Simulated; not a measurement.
# What LDA and PBE0-DH cost for CH4AlNOSi

CH4AlNOSi has 9 atoms, and is taken here with a charge of +1 and with spin multiplicity 2. A run at the PBE0-DH/def2-SVPD level (143 basis functions) finished in 54 s, on 2 threads of an Intel Xeon at 2.6 GHz. Every run below took under a minute.

Neighbour distances include: Al–Si 2.42 Å, Al–O 1.69 Å, Si–N 1.79 Å, Al–C 2.00 Å. Single points with forces, run with an electronic-structure code. Settings: unrestricted. Each one ran with 2 threads of an Intel Xeon at 2.6 GHz.

| Method | Basis | Energy (hartree) | Wall time | Notes |
| --- | --- | --- | --- | --- |
| LDA | def2-TZVPP (233 functions) | −698.65520 | 4.9 s | density fitting |
| PBE0-DH | def2-SVPD (143 functions) | −701.34731 | 54 s | 13 frozen orbitals |

No ratio is drawn from the two times, since the runs differ in settings.

The PBE0-DH/def2-SVPD run was launched with `dft run in.yaml --threads 2 --pin off --events-out ev --progress --plain --max-ram 4352MiB`.

Times are wall-clock times, each measured once on a host shared with other jobs, which makes it rough. The program was a development build of December 2026, and later builds may differ in speed. Unless noted, its times include a search for a lower state from other starts. Results belong to these settings; their convergence is not shown here.
